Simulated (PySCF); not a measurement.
# C2H8Cl2Ge2Si: results and run times by method

C2H8Cl2Ge2Si (SMILES C=C[SiH](Cl)[GeH2][GeH2][Cl]) has 15 atoms, and is taken here as neutral and with spin multiplicity 1. A run at the PBE0/def2-SVP level (186 basis functions) needed 15 s in PySCF, on 1 thread of an Arm Neoverse V2. Every run below took under a minute.

Neighbour distances include: Ge–Ge 2.41 Å, Ge–Cl 2.11 Å, Ge–Si 2.36 Å, Si–Cl 2.02 Å. Single points, run with PySCF 2.14.0 (with in-house routines). Settings: def2-SVP (186 functions); density fitting. Hardware for each run: 1 thread of an Arm Neoverse V2.
- PBE0: 15 s; energy −5442.99622 hartree, HOMO–LUMO gap 6.93 eV, dipole 1.16 D
- ωB97X: 18 s; energy −5444.10299 hartree, HOMO–LUMO gap 11.23 eV, dipole 1.17 D

Times are wall-clock times, each measured once on a shared host, where other jobs can slow it. Results belong to these settings; their convergence is not shown here.
